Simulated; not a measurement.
# Timings for C5H8FNS: HF and r²SCAN

C5H8FNS (SMILES CSC1C(=N)CC1F) has 16 atoms, and is taken here as neutral and with spin multiplicity 1. A run at the r²SCAN-D4/def2-SVP level (156 basis functions) needed 2.2 s, on 4 threads of an Arm Neoverse V1.

Neighbour distances include: C–S 1.82 Å, C–F 1.37 Å, C–N 1.24 Å, C–C 1.50 to 1.54 Å. Single points, run with an electronic-structure code. Each run used 4 threads of an Arm Neoverse V1.
- r²SCAN-D4 (def2-SVP, 156 functions; no search from other starts): 2.2 s; energy −747.47991 hartree
- HF (STO-3G, 52 functions): 0.24 s; energy −736.59640 hartree

No ratio is drawn from the two times, since the runs differ in settings.

The r²SCAN-D4/def2-SVP run was launched with `dft run input.yaml --threads 4 --pin off --max-ram 7830MiB --events-out events.jsonl --progress --plain --runs-dir runs`.

Each time is the wall time of a single run on a shared host, where other jobs can slow it. The program was a development build of December 2026, and later builds may differ in speed. Unless noted, its times include a search for a lower state from other starts. The results hold for the settings shown, and need not be converged.
